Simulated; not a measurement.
# The cost of calculations on C11H21CuS

C11H21CuS has 34 atoms, and is taken here with a charge of −1 and with spin multiplicity 2. A run at the PBE0-D4/def2-SVP level (308 basis functions) finished in 13 s, on 4 threads of an AMD EPYC 9R45 (Zen 5). Every run below took under a minute.

Neighbour distances: Cu–S 2.12 Å, C–S 1.84 Å, C–C 1.34 to 1.54 Å, C–H 1.10 to 1.12 Å. Single points, computed with an electronic-structure code. Settings: def2-SVP (308 functions); unrestricted; no search from other starts. Each one ran with 4 threads of an AMD EPYC 9R45 (Zen 5).
- PBE-D4 (started from an earlier run): 6.5 s; energy −2468.86683 hartree
- PBE0-D4: 13 s; energy −2468.98272 hartree

No cost ratio is given, since the runs differ in settings. The highest filled level lies above zero in at least one run, where the extra charge is then held only by the finite basis.

The PBE0-D4 run was launched with `dft run in.yaml --threads 4 --pin off --events-out ev --progress --plain --max-ram 6963MiB`.

Each time is the wall time of a single run on a host shared with other jobs, which makes it rough. The program was a development build of December 2026, and later builds may differ in speed. Results belong to these settings; their convergence is not shown here.
